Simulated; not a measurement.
Si2H8O2: results and run times by method

Si2H8O2 has 12 atoms, and is taken here as neutral and with spin multiplicity 1. A run at the CCSD(T)/def2-TZVPP level (258 basis functions) took 1.7 min, on 4 threads of an Arm Neoverse V2.

Neighbour distances: Si–O 1.64 to 1.66 Å, Si–H 1.48 to 1.49 Å, O–H 0.96 to 0.97 Å. No bond of normal length joins SiH4O and SiH4O, which come within 1.85 Å. The geometry need not be a minimum. Single points, computed with an electronic-structure code. Each run used 4 threads of an Arm Neoverse V2.

Method     Basis                       Energy (hartree)  Correlation energy (hartree)  HOMO–LUMO gap (eV)  Wall time  Notes
BLYP-D4    def2-TZVPP (258 functions)  −734.37531        –                             –                   1.6 s
PBE-D4     def2-TZVPP (258 functions)  −733.92811        –                             –                   1.5 s
B97M-V     def2-TZVPP (258 functions)  −734.20677        –                             –                   6.0 s
r²SCAN-D4  def2-TZVPP (258 functions)  −734.27302        –                             –                   2.7 s
HF         STO-3G (36 functions)       −723.53597        –                             –                   0.10 s
B3LYP-D4   def2-TZVPP (258 functions)  −734.47165        –                             –                   2.1 s
PBE0-D4    def2-TZVPP (258 functions)  −733.99336        –                             7.72                2.2 s
ωB97M-V    def2-TZVPP (258 functions)  −734.29463        –                             –                   6.0 s
B2PLYP     def2-TZVPP (258 functions)  −734.06323        –                             –                   3.6 s      12 frozen orbitals
MP2        def2-QZVPP (494 functions)  −733.26893        −0.81626                      –                   16 s       12 frozen orbitals
RPA@PBE    def2-TZVPP (258 functions)  −733.65799        −1.29112                      –                   3.9 s      12 frozen orbitals
CCSD(T)    def2-TZVPP (258 functions)  −733.25599        −0.82984                      –                   1.7 min    12 frozen orbitals

On like hardware and at like settings, B2PLYP/def2-TZVPP took about 2.4 times as long as PBE-D4/def2-TZVPP, RPA@PBE/def2-TZVPP about 2.6 times and CCSD(T)/def2-TZVPP about 69 times. No ratio to PBE-D4/def2-TZVPP is drawn for MP2/def2-QZVPP, since the runs differ in settings.

The CCSD(T)/def2-TZVPP run was launched with:
    dft run in.yaml --threads 4 --pin off --events-out ev --progress --plain --max-ram 9574MiB

Times are wall-clock times, each measured once on a host shared with other jobs, which makes it rough. The times of the program are those of a development build of December 2026. Unless noted, its times include a search for a lower state from other starts. Results belong to these settings; their convergence is not shown here.
